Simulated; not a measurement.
# Timings for RuH6: PBE, CCSD(T) and more

RuH6 has 7 atoms, and is taken here with a charge of −3 and with spin multiplicity 2. A run at the CCSD(T)/def2-TZVPPD level (158 basis functions) needed 2.3 min, on 4 threads of an Arm Neoverse V1, building on an earlier run. Every run below took under five minutes.

Neighbour distances: Ru–H 2.13 Å. Single points, computed with an electronic-structure code. Settings: unrestricted; core potential. Hardware for each run: 4 threads of an Arm Neoverse V1.

| Method | Basis | Energy (hartree) | Correlation energy (hartree) | Wall time | Notes |
| --- | --- | --- | --- | --- | --- |
| PBE-D4 | def2-TZVPD (94 functions) | −98.04138 | – | 2.2 s | no search from other starts; started from an earlier run |
| r²SCAN-D4 | def2-TZVPD (94 functions) | −97.98825 | – | 4.5 s | no search from other starts; started from an earlier run |
| PBE0-D4 | def2-TZVPD (94 functions) | −97.97033 | – | 8.5 s |  |
| CCSD(T) | def2-TZVPPD (158 functions) | −97.71579 | −0.77767 | 2.3 min | no frozen orbitals; no search from other starts; started from an earlier run |

No ratio to PBE-D4/def2-TZVPD is drawn for r²SCAN-D4/def2-TZVPD, PBE0-D4/def2-TZVPD or CCSD(T)/def2-TZVPPD, because of different settings or a start from an earlier run. The highest filled level lies above zero in at least one run, where the extra charge is then held only by the finite basis. ⟨S²⟩ of the unrestricted determinant reaches 1.33, against 0.75 for a pure spin state. The T1 diagnostic reaches 0.059, so coupled cluster is less dependable here than usual.

The CCSD(T)/def2-TZVPPD run was launched with `dft run in.yaml --threads 4 --pin off --events-out ev --progress --plain --max-ram 3916MiB`.

Times are wall-clock times, each measured once on a shared host, where other jobs can slow it. The program was a development build of December 2026, and later builds may differ in speed. Unless noted, its times include a search for a lower state from other starts. The results hold for the settings shown, and need not be converged.
